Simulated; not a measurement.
# What CCSD and PBE0-DH cost for CH4AlPS2

CH4AlPS2 has 9 atoms, and is taken here as neutral and with spin multiplicity 3, which need not be its ground state. A run at the PBE0-DH/x2c-TZVPPall level (255 basis functions) finished in 64 s, on 4 threads of an Arm Neoverse V1. Every run below took under five minutes.

Neighbour distances include: P–S 2.10 Å, Al–S 2.12 to 2.21 Å, Al–P 2.46 Å, C–S 1.92 Å. Single point with forces, computed with an electronic-structure code. Settings: x2c-TZVPPall (255 functions); unrestricted; no search from other starts. PBE0-DH (21 frozen orbitals) took 64 s on 4 threads of an Arm Neoverse V1. Result: energy −1423.43687 hartree.

Another geometry was used too. Neighbour distances include: P–S 2.12 Å, Al–S 2.14 to 2.27 Å, Al–P 2.49 Å, C–S 2.00 Å. The geometry need not be a minimum. Single point, run with an electronic-structure code. Settings: 6-31G (69 functions); restricted open-shell; no search from other starts; scalar-relativistic. CCSD (21 frozen orbitals) took 2.8 s on 4 threads of an Arm Neoverse V1. Result: energy −1420.96436 hartree, correlation energy −0.33263 hartree.

The T1 diagnostic reaches 0.048, so coupled cluster is less dependable here than usual.

The PBE0-DH/x2c-TZVPPall run was launched with `dft run in.yaml --threads 4 --pin off --events-out ev --progress --plain --max-ram 10444MiB`.

Each time is the wall time of a single run on a shared host, where other jobs can slow it. The program was a development build of December 2026, and later builds may differ in speed. Results belong to these settings; their convergence is not shown here.
